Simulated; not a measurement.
# InGaNH3S: results and run times by method

InGaNH3S has 7 atoms, and is taken here as neutral and with spin multiplicity 1. A run at the r²SCAN-D4/def2-SVP level (105 basis functions) took 1.2 s, on 2 threads of an Intel Xeon 6975P-C (Granite Rapids).

Neighbour distances include: In–S 2.71 Å, Ga–S 2.15 Å, Ga–N 1.97 Å, Ga–H 1.58 Å. Single points, computed with an electronic-structure code. Hardware for each run: 2 threads of an Intel Xeon 6975P-C (Granite Rapids).

| Method | Basis | Energy (hartree) | HOMO–LUMO gap (eV) | Wall time | Notes |
| --- | --- | --- | --- | --- | --- |
| r²SCAN-D4 | def2-SVP (105 functions) | −2569.44210 | 3.39 | 1.2 s | no search from other starts; core potential |
| HF | STO-3G (62 functions) | −8032.46848 | – | 0.58 s |  |

No ratio is drawn from the two times, since the runs differ in settings.

The r²SCAN-D4/def2-SVP run was launched with `dft run input.yaml --threads 2 --pin off --max-ram 4350MiB --events-out events.jsonl --progress --plain --runs-dir runs`.

Times are wall-clock times, each measured once on a shared host, where other jobs can slow it. The times of the program are those of a development build of December 2026. Unless noted, its times include a search for a lower state from other starts. The results hold for the settings shown, and need not be converged.
